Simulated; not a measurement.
# SiH3BrCl2: results and run times by method

SiH3BrCl2 has 7 atoms, and is taken here as neutral and with spin multiplicity 1. A run at the CCSD(T)/def2-TZVPP level (216 basis functions) finished in 95 s, on 4 threads of an Arm Neoverse V1. Every run below took under five minutes.

Neighbour distances: Si–Cl 2.04 to 2.05 Å, Br–H 1.42 Å, Si–H 1.47 Å. No bond of normal length joins SiH2Cl2 and HBr, which come within 2.72 Å. The geometry need not be a minimum. Single points, computed with an electronic-structure code. Each run used 4 threads of an Arm Neoverse V1.

| Method | Basis | Energy (hartree) | Correlation energy (hartree) | HOMO–LUMO gap (eV) | Wall time | Notes |
| --- | --- | --- | --- | --- | --- | --- |
| BLYP-D4 | def2-TZVPP (216 functions) | −3786.01218 | – | – | 1.6 s |  |
| PBE-D4 | def2-TZVPP (216 functions) | −3785.07622 | – | – | 1.6 s |  |
| B97M-V | def2-TZVPP (216 functions) | −3785.21645 | – | – | 7.0 s |  |
| r²SCAN-D4 | def2-TZVPP (216 functions) | −3785.88915 | – | – | 3.6 s |  |
| HF | STO-3G (48 functions) | −3741.25722 | – | – | 0.15 s |  |
| B3LYP-D4 | def2-TZVPP (216 functions) | −3786.08278 | – | – | 2.6 s |  |
| PBE0-D4 | def2-TZVPP (216 functions) | −3785.27116 | – | 8.62 | 3.1 s |  |
| ωB97M-V | def2-TZVPP (216 functions) | −3785.77405 | – | – | 8.5 s |  |
| B2PLYP | def2-TZVPP (216 functions) | −3785.22498 | – | – | 4.2 s | 24 frozen orbitals |
| MP2 | def2-QZVPP (389 functions) | −3783.48461 | −1.16146 | – | 15 s | 24 frozen orbitals |
| RPA@PBE | def2-TZVPP (216 functions) | −3783.48158 | −1.29809 | – | 3.6 s | 24 frozen orbitals |
| CCSD(T) | def2-TZVPP (216 functions) | −3783.11758 | −0.87885 | – | 95 s | 24 frozen orbitals |

At the same numerical settings on the same kind of machine, B2PLYP/def2-TZVPP took about 2.6 times as long as PBE-D4/def2-TZVPP, RPA@PBE/def2-TZVPP about 2.2 times and CCSD(T)/def2-TZVPP about 58 times. No ratio to PBE-D4/def2-TZVPP is drawn for MP2/def2-QZVPP, since the runs differ in settings.

The CCSD(T)/def2-TZVPP run was launched with `dft run in.yaml --threads 4 --pin off --events-out ev --progress --plain --max-ram 9574MiB`.

Each time is the wall time of a single run on a host shared with other jobs, which makes it rough. The times of the program are those of a development build of December 2026. Unless noted, its times include a search for a lower state from other starts. The results hold for the settings shown, and need not be converged.
